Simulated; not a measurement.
# Ga46AlN48: results and run times by method

The system is a supercell of composition Ga46AlN48 with a charge of −3 per cell. A run at the HSE06 level (95 atoms, 1×1×1 shifted k mesh) needed 24 s, on one NVIDIA H100 GPU and 4 threads of an AMD EPYC 7R13 (Zen 3).

Cell: 95 atoms, edges of 11.150, 11.150 and 10.487 Å, angles of 90°, 90° and 120°, 11.88 Å³ per atom. Single points with forces, run with an electronic-structure code. Settings: a 1×1×1 shifted k mesh; no spin polarisation. Each run used one NVIDIA H100 GPU and 4 threads of an AMD EPYC 7R13 (Zen 3).
- r²SCAN (plane waves to 500 eV with PAW (an earlier set)): 3.0 s; gap 2.60 eV, largest force 0.258 eV/Å
- HSE06 (plane waves to 420 eV with PAW (an earlier set)): 24 s; gap 3.47 eV, largest force 0.347 eV/Å

No cost ratio is given, since the runs differ in settings.

Times are wall-clock times, each measured once on a host shared with other jobs, which makes it rough. Other jobs may have used the GPU too. The program was a development build of December 2026, and later builds may differ in speed. Gaps lie between the cell's highest filled and lowest empty level on the k mesh. Results belong to these settings; their convergence is not shown here.
